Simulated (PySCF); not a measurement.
# Timings for C6H11AlN: KT2, PBE0 and more

C6H11AlN (SMILES C#CC1CCC[N]1[AlH3-]) has 19 atoms, and is taken here with a charge of −1 and with spin multiplicity 1. An NMR calculation at the PBE0/pcSseg-1 level (198 basis functions) finished in 40 s in PySCF, on 1 thread of an AMD EPYC 7B13 (Zen 3).

Neighbour distances include: Al–N 1.86 Å, C–N 1.44 to 1.45 Å, C–C 1.20 to 1.55 Å, Al–H 1.61 to 1.62 Å. NMR calculations, computed with PySCF 2.14.0 (with in-house routines). Settings: pcSseg-1 (198 functions); density fitting. Hardware for each run: 1 thread of an AMD EPYC 7B13 (Zen 3).

| Method | Mean C shielding (ppm) | Mean H shielding (ppm) | HOMO–LUMO gap (eV) | Wall time | Notes |
| --- | --- | --- | --- | --- | --- |
| KT2 | 127.7 | 28.62 | 3.59 | 51 s |  |
| PBE0 | 127.3 | 28.88 | 5.64 | 40 s | also field gradients and fields on a grid |
| ωB97X | 130.9 | 29.10 | 9.98 | 31 s |  |

No ratio to KT2 is drawn for PBE0 or ωB97X, since the runs differ in settings.

Times are wall-clock times, each measured once on a host shared with other jobs, which makes it rough. The results hold for the settings shown, and need not be converged.
